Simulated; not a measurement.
YHO2: results and run times by method

YHO2 has 4 atoms, and is taken here as neutral and with spin multiplicity 1. A run at the PBE0-D4/def2-TZVP level (108 basis functions) took 0.70 s, on 4 threads of an AMD EPYC 7B13 (Zen 3), building on an earlier run.

Neighbour distances: Y–O 1.88 to 1.92 Å, Y–H 2.08 Å. Single points, computed with an electronic-structure code. Settings: def2-TZVP (108 functions); no search from other starts; core potential; started from an earlier run. Each run used 4 threads of an AMD EPYC 7B13 (Zen 3).

Method      Energy (hartree)  HOMO–LUMO gap (eV)  Dipole (D)  Wall time  Notes
PBE-D4      −189.18777        0.09                0.42        0.75 s     also forces
r²SCAN-D4   −189.26160        0.19                –           1.4 s
LC-ωPBE     −189.17948        5.26                –           0.96 s
PBE0-D4     −189.12040        1.51                –           0.70 s
r²SCAN0-D4  −189.16880        1.55                –           1.4 s

No ratio to PBE-D4 is drawn for the higher levels, since the runs differ in settings.

The PBE0-D4 run was launched with:
    dft run in.yaml --threads 4 --pin off --events-out ev --progress --plain --max-ram 3916MiB

Each time is the wall time of a single run on a shared host, where other jobs can slow it. The times of the program are those of a development build of December 2026. The results hold for the settings shown, and need not be converged.
